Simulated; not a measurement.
# Na3Pb: results and run times by method

Na3Pb has 4 atoms, and is taken here with a charge of +1 and with spin multiplicity 1. A run at the PBE0-D4/def2-TZVP level (146 basis functions) took 0.65 s, on 4 threads of an AMD EPYC 9R45 (Zen 5), building on an earlier run. Every run below took under ten seconds.

Neighbour distances: Na–Pb 3.06 to 3.12 Å, Na–Na 3.49 to 3.50 Å. Single points, run with an electronic-structure code. Settings: def2-TZVP (146 functions); no search from other starts; core potential; started from an earlier run. Hardware for each run: 4 threads of an AMD EPYC 9R45 (Zen 5).
- PBE-D4: 0.55 s; energy −679.29895 hartree, HOMO–LUMO gap 0.37 eV
- r²SCAN-D4: 1.0 s; energy −679.60383 hartree, HOMO–LUMO gap 0.58 eV
- PBE0-D4: 0.65 s; energy −679.30932 hartree, HOMO–LUMO gap 1.78 eV

No ratio to PBE-D4 is drawn for r²SCAN-D4 or PBE0-D4, because of a start from an earlier run.

The PBE0-D4 run was launched with `dft run in.yaml --threads 4 --pin off --events-out ev --progress --plain --max-ram 3916MiB`.

Times are wall-clock times, each measured once on a shared host, where other jobs can slow it. The program was a development build of December 2026, and later builds may differ in speed. Results belong to these settings; their convergence is not shown here.
